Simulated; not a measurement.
# What HF and r²SCAN cost for C3H8AlClO

C3H8AlClO has 14 atoms, and is taken here as neutral and with spin multiplicity 1. A run at the r²SCAN-D4/def2-SVP level (132 basis functions) needed 3.3 s, on 2 threads of an Arm Neoverse V1. Every run below took under ten seconds.

Neighbour distances include: Al–Cl 2.34 Å, C–Cl 1.83 Å, Al–O 1.85 Å, Al–C 1.99 to 2.02 Å. Single points, run with an electronic-structure code. Each run used 2 threads of an Arm Neoverse V1.

| Method | Basis | Energy (hartree) | HOMO–LUMO gap (eV) | Wall time | Notes |
| --- | --- | --- | --- | --- | --- |
| r²SCAN-D4 | def2-SVP (132 functions) | −896.40626 | 5.65 | 3.3 s | no search from other starts |
| HF | STO-3G (46 functions) | −884.31140 | – | 0.26 s |  |

No ratio is drawn from the two times, since the runs differ in settings.

The r²SCAN-D4/def2-SVP run was launched with `dft run input.yaml --threads 2 --pin off --max-ram 5220MiB --events-out events.jsonl --progress --plain --runs-dir runs`.

Times are wall-clock times, each measured once on a host shared with other jobs, which makes it rough. The times of the program are those of a development build of December 2026. Unless noted, its times include a search for a lower state from other starts. The results hold for the settings shown, and need not be converged.
